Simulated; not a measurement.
# Timings for AlSiNH3OCl: HF and r²SCAN

AlSiNH3OCl (SMILES O[SiH]=[N][AlH][Cl]) has 8 atoms, and is taken here as neutral and with spin multiplicity 1. A run at the r²SCAN-D4/def2-SVP level (97 basis functions) needed 1.8 s, on 2 threads of an Arm Neoverse V2. Every run below took under ten seconds.

Neighbour distances include: Al–Cl 2.03 Å, Si–O 1.62 Å, Si–N 1.62 Å, Al–N 1.78 Å. Single points, computed with an electronic-structure code. Hardware for each run: 2 threads of an Arm Neoverse V2.

| Method | Basis | Energy (hartree) | HOMO–LUMO gap (eV) | Wall time | Notes |
| --- | --- | --- | --- | --- | --- |
| r²SCAN-D4 | def2-SVP (97 functions) | −1123.46459 | 4.26 | 1.8 s | no search from other starts |
| HF | STO-3G (40 functions) | −1108.57595 | – | 0.16 s |  |

No cost ratio is given, since the runs differ in settings.

The r²SCAN-D4/def2-SVP run was launched with `dft run input.yaml --threads 2 --pin off --max-ram 4350MiB --events-out events.jsonl --progress --plain --runs-dir runs`.

Each time is the wall time of a single run on a host shared with other jobs, which makes it rough. The program was a development build of December 2026, and later builds may differ in speed. Unless noted, its times include a search for a lower state from other starts. The results hold for the settings shown, and need not be converged.
